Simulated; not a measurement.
# The cost of calculations on RbK2YV2O8

The system is a crystal of composition RbK2YV2O8. A run at the r²SCAN level (14 atoms, 5×5×3 k mesh) took 50 s, on 1 thread of an Arm Neoverse V1.

Cell: 14 atoms, space group P-3m1, edges of 6.041, 6.041 and 7.855 Å, angles of 90°, 90° and 120°, 17.73 Å³ per atom. Single points with forces, stress, populations and field gradients, computed with an electronic-structure code. Settings: a 5×5×3 k mesh; no spin polarisation. Each run used 1 thread of an Arm Neoverse V1.

| Method | Basis | Gap (eV) | Pressure (GPa) | Largest force (eV/Å) | Wall time | Notes |
| --- | --- | --- | --- | --- | --- | --- |
| PBE | PAW, 420 eV | 3.22 | −2.5 | 0.824 | 23 s |  |
| r²SCAN | PAW, 500 eV | 3.58 | −5.3 | 1.301 | 50 s | also fields on a grid |

No ratio is drawn from the two times, since the runs differ in settings. The forces show that the atoms are well away from equilibrium.

The r²SCAN run was launched with `dft run input.yaml --threads 1 --pin off --max-ram 2560MiB --backend cpu --events-out ev --progress --plain --runs-dir out`.

Each time is the wall time of a single run on a shared host, where other jobs can slow it. The times of the program are those of a development build of December 2026. Gaps are read on the k mesh, which can miss the band edges. Results belong to these settings; their convergence is not shown here.
